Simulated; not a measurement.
How long does HSE06 take for Ga3AlO6?

The system is a crystal of composition Ga3AlO6. A run at the HSE06 level (10 atoms, 6×6×4 k mesh) took 3.8 min, on one NVIDIA H100 GPU and 2 threads of an AMD EPYC 7R13 (Zen 3). Every run below took under ten minutes.

Cell: 10 atoms, space group Cm, edges of 6.274, 6.274 and 5.757 Å, angles of 103.2°, 103.2° and 27.8°, 10.26 Å³ per atom. Single points with forces, stress and bands on a path, run with an electronic-structure code. Settings: no spin polarisation.

Method  Basis        k mesh  Gap (eV)  Pressure (GPa)  Largest force (eV/Å)  Wall time  Hardware
PBE     PAW, 420 eV  8×8×6   2.89      7.9             0.232                 28 s       2 threads, AMD EPYC 7R13 (Zen 3)
r²SCAN  PAW, 500 eV  8×8×6   3.57      0.0             0.004                 51 s       2 threads, AMD EPYC 7R13 (Zen 3)
HSE06   PAW, 420 eV  6×6×4   4.71      0.0             0.059                 3.8 min    1 × NVIDIA H100 + 2 threads, AMD EPYC 7R13 (Zen 3)
PBE0    PAW, 420 eV  6×6×4   5.44      −0.1            0.058                 5.9 min    1 × NVIDIA H100 + 2 threads, AMD EPYC 7R13 (Zen 3)

No ratio to PBE is drawn for r²SCAN, HSE06 or PBE0, since the runs differ in hardware or settings.

Starting cell: 10 atoms, space group Cm, edges of 6.369, 6.369 and 5.821 Å, angles of 103.1°, 103.1° and 27.7°, 10.68 Å³ per atom. Relaxation of cell and atoms, run with an electronic-structure code. Settings: plane waves to 500 eV with PAW; an 8×8×4 k mesh; no spin polarisation. r²SCAN took 3.2 min on 2 threads of an AMD EPYC 7R13 (Zen 3). Result: relaxed volume 10.26 Å³/atom, gap 3.57 eV.

The r²SCAN (relaxation) run was launched with:
    dft run input.yaml --threads 2 --pin off --max-ram 29491MiB --backend cpu --events-out ev --progress --plain --runs-dir out

Each time is the wall time of a single run on a shared host, where other jobs can slow it. Other jobs may have used the GPU too. The times of the program are those of a development build of December 2026. Gaps are read on the k mesh, which can miss the band edges. The results hold for the settings shown, and need not be converged.
